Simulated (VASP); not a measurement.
Timings for MoGaNS2: PBEsol, HSE06 and more

The system is an interface cell of composition MoGaNS2. A run at the HSE06 level (5 atoms, 6×6×1 k mesh) needed 60 min in VASP, with 1 MPI rank on an Intel Xeon.

Cell: 5 atoms, edges of 3.175, 3.175 and 21.320 Å, angles of 90°, 90° and 120°. Single points with forces and stress, computed with VASP 6.6.1. Settings: no spin polarisation.

Method        Basis                            k mesh   Gap (eV)  Largest force (eV/Å)  Wall time  Hardware
PBEsol        PAW (Ga_d, Mo_sv, N, S), 520 eV  12×12×1  1.40      0.154                 2.5 min    1 MPI rank, Intel Xeon
r²SCAN+rVV10  PAW (Ga_d, Mo_sv, N, S), 580 eV  12×12×1  1.44      0.017                 21 min     1 MPI rank, AMD EPYC (Zen 4)
HSE06         PAW (Ga_d, Mo_sv, N, S), 520 eV  6×6×1    1.96      0.443                 60 min     1 MPI rank, Intel Xeon

No ratio to PBEsol is drawn for r²SCAN+rVV10 or HSE06, since the runs differ in hardware or settings. The times of r²SCAN+rVV10 and HSE06 include a first step with PBE, which took 5.3 min and 46 s.

Each step of the HSE06 run was launched with:
    mpirun -np 1 vasp_std > vasp.out

Each time is the wall time of a single run on a shared host, where other jobs can slow it. Gaps lie between the cell's highest filled and lowest empty level on the k mesh. The results hold for the settings shown, and need not be converged.
